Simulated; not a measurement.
How long does PBE0 take for GePNF2?

GePNF2 (SMILES F[P-][N+]#[Ge][F]) has 5 atoms, and is taken here as neutral and with spin multiplicity 3, which need not be its ground state. A run at the PBE0/def2-TZVPD level (214 basis functions) finished in 29 s, on 1 thread of an Intel Xeon 6975P-C (Granite Rapids).

Neighbour distances: Ge–F 1.76 Å, Ge–N 1.83 Å, P–F 1.62 Å, P–N 1.53 Å. Single point, computed with an electronic-structure code. Settings: def2-TZVPD (214 functions); unrestricted. PBE0 took 29 s on 1 thread of an Intel Xeon 6975P-C (Granite Rapids). Result: energy −2672.24446 hartree.

Another geometry was used too. Neighbour distances: Ge–F 1.82 Å, Ge–N 1.81 Å, P–F 1.67 Å, P–N 1.52 Å. Single point, run with an electronic-structure code. Settings: def2-SVP (92 functions); unrestricted; no search from other starts. r²SCAN-D4 took 3.6 s on 1 thread of an Intel Xeon 6975P-C (Granite Rapids). Result: energy −2672.02813 hartree.

The PBE0/def2-TZVPD run was launched with:
    dft run input.yaml --threads 1 --pin off --max-ram 2610MiB --events-out events.jsonl --progress --plain --runs-dir runs

Times are wall-clock times, each measured once on a host shared with other jobs, which makes it rough. The times of the program are those of a development build of December 2026. Unless noted, its times include a search for a lower state from other starts. Results belong to these settings; their convergence is not shown here.
